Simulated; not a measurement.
# What HF and r²SCAN cost for CHNaOSn

CHNaOSn has 5 atoms, and is taken here as neutral and with spin multiplicity 1. A run at the r²SCAN-D4/def2-SVP level (74 basis functions) took 4.2 s, on 1 thread of an Intel Xeon at 2.5 GHz (Skylake/Cascade Lake). Every run below took under ten seconds.

Neighbour distances include: Na–Sn 2.93 Å, Sn–O 2.47 Å, Sn–C 2.27 Å, Na–O 2.41 Å. Single points, computed with an electronic-structure code. Hardware for each run: 1 thread of an Intel Xeon at 2.5 GHz (Skylake/Cascade Lake).
- r²SCAN-D4 (def2-SVP, 74 functions; no search from other starts; core potential): 4.2 s; energy −490.31136 hartree
- HF (STO-3G, 47 functions): 1.7 s; energy −6234.83553 hartree

No ratio is drawn from the two times, since the runs differ in settings.

The r²SCAN-D4/def2-SVP run was launched with `dft run input.yaml --threads 1 --pin off --max-ram 2610MiB --events-out events.jsonl --progress --plain --runs-dir runs`.

Each time is the wall time of a single run on a host shared with other jobs, which makes it rough. The times of the program are those of a development build of December 2026. Unless noted, its times include a search for a lower state from other starts. Results belong to these settings; their convergence is not shown here.
